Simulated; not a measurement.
# How long does RPA@PBE take for MoCl?

MoCl has 2 atoms, and is taken here with a charge of +1 and with spin multiplicity 3, which need not be its ground state. A run at the RPA@PBE/def2-TZVPP level (98 basis functions) finished in 45 s, on one NVIDIA H100 GPU and 2 threads of an AMD EPYC 7R13 (Zen 3).

Neighbour distances: Mo–Cl 2.17 Å. Single points, run with an electronic-structure code. Settings: def2-TZVPP (98 functions); unrestricted; core potential.

| Method | Energy (hartree) | Correlation energy (hartree) | Wall time | Hardware | Notes |
| --- | --- | --- | --- | --- | --- |
| BLYP | −528.04027 | – | 27 s | 1 × NVIDIA H100 + 2 threads, AMD EPYC 7R13 (Zen 3) |  |
| PBE | −527.89459 | – | 12 s | 1 × NVIDIA H100 + 2 threads, AMD EPYC 7R13 (Zen 3) |  |
| r²SCAN | −528.06615 | – | 23 s | 1 × NVIDIA H100 + 2 threads, AMD EPYC 7R13 (Zen 3) |  |
| HF | −526.79968 | – | 29 s | 1 thread, AMD EPYC 7R13 (Zen 3) |  |
| B3LYP | −528.09894 | – | 17 s | 1 × NVIDIA H100 + 2 threads, AMD EPYC 7R13 (Zen 3) |  |
| PBE0 | −527.90108 | – | 16 s | 1 × NVIDIA H100 + 2 threads, AMD EPYC 7R13 (Zen 3) |  |
| ωB97M-V | −527.94726 | – | 22 s | 1 × NVIDIA H100 + 2 threads, AMD EPYC 7R13 (Zen 3) |  |
| B2PLYP | −527.75697 | – | 24 s | 1 × NVIDIA H100 + 2 threads, AMD EPYC 7R13 (Zen 3) | 9 frozen orbitals |
| RPA@PBE | −527.26989 | −0.52860 | 45 s | 1 × NVIDIA H100 + 2 threads, AMD EPYC 7R13 (Zen 3) | 9 frozen orbitals |

No ratio to PBE is drawn for the higher levels, because of searches for a lower state. ⟨S²⟩ of the unrestricted determinant reaches 3.02, against 2.00 for a pure spin state.

The RPA@PBE run was launched with `dft run in.yaml --threads 2 --pin off --events-out ev --progress --plain --max-ram 24576MiB --backend cuda --devices 0, --max-vram 18GiB`.

Times are wall-clock times, each measured once on a host shared with other jobs, which makes it rough. Other jobs may have used the GPU too. The times of the program are those of a development build of December 2026. Unless noted, its times include a search for a lower state from other starts. The results hold for the settings shown, and need not be converged.
